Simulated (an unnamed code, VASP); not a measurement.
# How long does r²SCAN take for Be4ZnTe?

The system is a crystal of composition Be4ZnTe. A run at the r²SCAN level (12 atoms, 12×12×4 k mesh) finished in 57 s in the unnamed code, on 1 thread of an Intel Xeon 6975P-C (Granite Rapids).

Starting cell: 12 atoms, space group P-3, edges of 3.854, 3.854 and 14.167 Å, angles of 90°, 90° and 120°, 15.18 Å³ per atom. Relaxation of cell and atoms, computed with VASP 6.6.1. Settings: plane waves to 600 eV with PAW (Be, Te, Zn); a 12×12×4 k mesh; no spin polarisation; PBE. Result: relaxed volume 15.20 Å³/atom, no gap.

Another cell: 12 atoms, space group P-3, edges of 3.842, 3.842 and 14.245 Å, angles of 90°, 90° and 120°, 15.17 Å³ per atom. Single point with forces and stress, run with the unnamed code. Settings: plane waves to 500 eV with PAW; a 12×12×4 k mesh; no spin polarisation. r²SCAN took 57 s on 1 thread of an Intel Xeon 6975P-C (Granite Rapids). Result: no gap, pressure −0.4 GPa, largest force 0.136 eV/Å.

The r²SCAN run was launched with `dft run input.yaml --threads 1 --pin off --max-ram 2560MiB --backend cpu --events-out ev --progress --plain --runs-dir out`.

Times are wall-clock times, each measured once on a host shared with other jobs, which makes it rough. The unnamed code was a development build of December 2026, and later builds may differ in speed. Results belong to these settings; their convergence is not shown here.
